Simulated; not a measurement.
# Timings for In2S3: PBE, PBE0 and more

In2S3 has 5 atoms, and is taken here with a charge of −1 and with spin multiplicity 2. A run at the PBE0-D4/def2-TZVPD level (250 basis functions) took 27 s, on 4 threads of an Intel Xeon Platinum 8259CL (Cascade Lake). Every run below took under a minute.

Neighbour distances: In–S 2.81 to 2.94 Å, S–S 2.14 Å. Single points, run with an electronic-structure code. Settings: def2-TZVPD (250 functions); unrestricted; no search from other starts; core potential. Hardware for each run: 4 threads of an Intel Xeon Platinum 8259CL (Cascade Lake).
- PBE-D4 (started from an earlier run): 14 s; energy −1574.57757 hartree
- r²SCAN-D4 (started from an earlier run): 16 s; energy −1575.11921 hartree
- PBE0-D4: 27 s; energy −1574.64732 hartree

No ratio to PBE-D4 is drawn for r²SCAN-D4 or PBE0-D4, because of different settings or a start from an earlier run. The highest filled level lies above zero in at least one run, where the extra charge is then held only by the finite basis.

The PBE0-D4 run was launched with `dft run in.yaml --threads 4 --pin off --events-out ev --progress --plain --max-ram 4787MiB`.

Each time is the wall time of a single run on a shared host, where other jobs can slow it. The times of the program are those of a development build of December 2026. Results belong to these settings; their convergence is not shown here.
